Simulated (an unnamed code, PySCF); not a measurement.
# How long does CCSD(T) take for C4H7N3OS?

C4H7N3OS (SMILES CCS(=O)c1ncn[nH]1) has 16 atoms, and is taken here as neutral and with spin multiplicity 1. A run at the CCSD(T)/def2-SVP level (165 basis functions) took 3.4 min in the unnamed code, on 2 threads of an Intel Xeon at 2.5 GHz (Skylake/Cascade Lake).

Neighbour distances include: S–O 1.52 Å, C–S 1.81 to 1.86 Å, N–N 1.34 Å, C–N 1.32 to 1.36 Å. Single points, computed with the unnamed code. Each run used 2 threads of an Intel Xeon at 2.5 GHz (Skylake/Cascade Lake).

| Method | Basis | Energy (hartree) | Correlation energy (hartree) | Wall time | Notes |
| --- | --- | --- | --- | --- | --- |
| MP2 | def2-TZVPP (388 functions) | −793.06789 | −1.68457 | 60 s | 13 frozen orbitals |
| CCSD(T) | def2-SVP (165 functions) | −792.22279 | −1.46100 | 3.4 min | 13 frozen orbitals |

No cost ratio is given, since the runs differ in settings.

Another geometry was used too. Neighbour distances include: S–O 1.47 Å, C–S 1.80 to 1.86 Å, N–N 1.33 Å, C–N 1.31 to 1.35 Å. TDDFT calculation with polarisability, computed with PySCF 2.14.0 (with in-house routines). Settings: def2-SVPD (246 functions); density fitting; PBE0 (6 singlets and 2 triplets). Result: lowest singlet excitation 5.47 eV, HOMO–LUMO gap 6.67 eV.

Neighbour distances include: S–O 1.47 Å, C–S 1.80 to 1.86 Å, N–N 1.33 Å, C–N 1.31 to 1.35 Å. Single point, computed with the unnamed code. Settings: def2-SVP (165 functions); no search from other starts. r²SCAN-D4 took 7.2 s on 2 threads of an Intel Xeon at 2.5 GHz (Skylake/Cascade Lake). Result: energy −793.58273 hartree, HOMO–LUMO gap 4.64 eV.

The CCSD(T)/def2-SVP run was launched with `dft run input.yaml --threads 2 --pin off --max-ram 5220MiB --events-out events.jsonl --progress --plain --runs-dir runs`.

Times are wall-clock times, each measured once on a shared host, where other jobs can slow it. The times of the unnamed code are those of a development build of December 2026. Unless noted, its times include a search for a lower state from other starts. The results hold for the settings shown, and need not be converged.
